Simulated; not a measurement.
# The cost of calculations on C3H5Si

C3H5Si has 9 atoms, and is taken here with a charge of +1 and with spin multiplicity 1. A run at the CCSD(T)/def2-TZVPP level (205 basis functions) took 54 s, on 2 threads of an Arm Neoverse V2. Every run below took under a minute.

Neighbour distances: Si–C 1.72 Å, C–C 1.22 to 1.43 Å, Si–H 1.47 Å, C–H 1.09 to 1.10 Å. Single points, run with an electronic-structure code. Settings: def2-TZVPP (205 functions). Each run used 2 threads of an Arm Neoverse V2.

| Method | Energy (hartree) | Correlation energy (hartree) | HOMO–LUMO gap (eV) | Wall time | Notes |
| --- | --- | --- | --- | --- | --- |
| PBE-D4 | −406.20257 | – | – | 2.0 s |  |
| r²SCAN-D4 | −406.40733 | – | – | 4.2 s |  |
| B3LYP-D4 | −406.54498 | – | – | 2.3 s |  |
| PBE0-D4 | −406.23895 | – | 4.75 | 2.6 s |  |
| ωB97M-V | −406.42762 | – | – | 8.5 s |  |
| CCSD(T) | −405.79550 | −0.62506 | – | 54 s | 8 frozen orbitals |

At the same numerical settings on the same kind of machine, r²SCAN-D4 took about 2.1 times as long as PBE-D4, ωB97M-V about 4.3 times and CCSD(T) about 27 times.

The CCSD(T) run was launched with `dft run in.yaml --threads 2 --pin off --events-out ev --progress --plain --max-ram 4352MiB`.

Each time is the wall time of a single run on a shared host, where other jobs can slow it. The times of the program are those of a development build of December 2026. Unless noted, its times include a search for a lower state from other starts. The results hold for the settings shown, and need not be converged.
